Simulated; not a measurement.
# What PBEsol and HSE06 cost for NaCd32Te32

The system is a supercell of composition NaCd32Te32 with a charge of −1 per cell. A run at the HSE06 level (65 atoms, 1×1×1 shifted k mesh) took 76 s, on one NVIDIA GB200 GPU and 8 threads of an Arm Neoverse V2. Every run below took under five minutes.

Cell: 65 atoms, edges of 12.979 Å, angles of 90°, 33.63 Å³ per atom. Single point with forces, populations and analysis of states, run with an electronic-structure code. Settings: plane waves to 420 eV with PAW; a 1×1×1 shifted k mesh; no spin polarisation; symmetry off. HSE06 took 76 s on one NVIDIA GB200 GPU and 8 threads of an Arm Neoverse V2. Result: largest force 0.050 eV/Å.

At one k point in this cell, the results of HSE06 may be off.

Starting cell: 65 atoms, edges of 12.979 Å, angles of 90°, 33.63 Å³ per atom. Its atoms' positions may differ from those above. Relaxation of the atoms, run with an electronic-structure code. Further output: populations. Settings: plane waves to 420 eV with PAW; a 1×1×1 shifted k mesh; no spin polarisation; symmetry off. PBEsol took 6.0 s on one NVIDIA GB200 GPU and 8 threads of an Arm Neoverse V2. Result: gap 0.23 eV.

The HSE06 run was launched with `dft run in.yaml --threads 8 --pin off --max-ram 118750MiB --runs-dir r --events-out ev --progress --plain --backend cuda --devices 0, --max-vram 170GiB`.

Each time is the wall time of a single run on a host shared with other jobs, which makes it rough. Other jobs may have used the GPU too. The times of the program are those of a development build of December 2026. Gaps lie between the cell's highest filled and lowest empty level on the k mesh. Results belong to these settings; their convergence is not shown here.
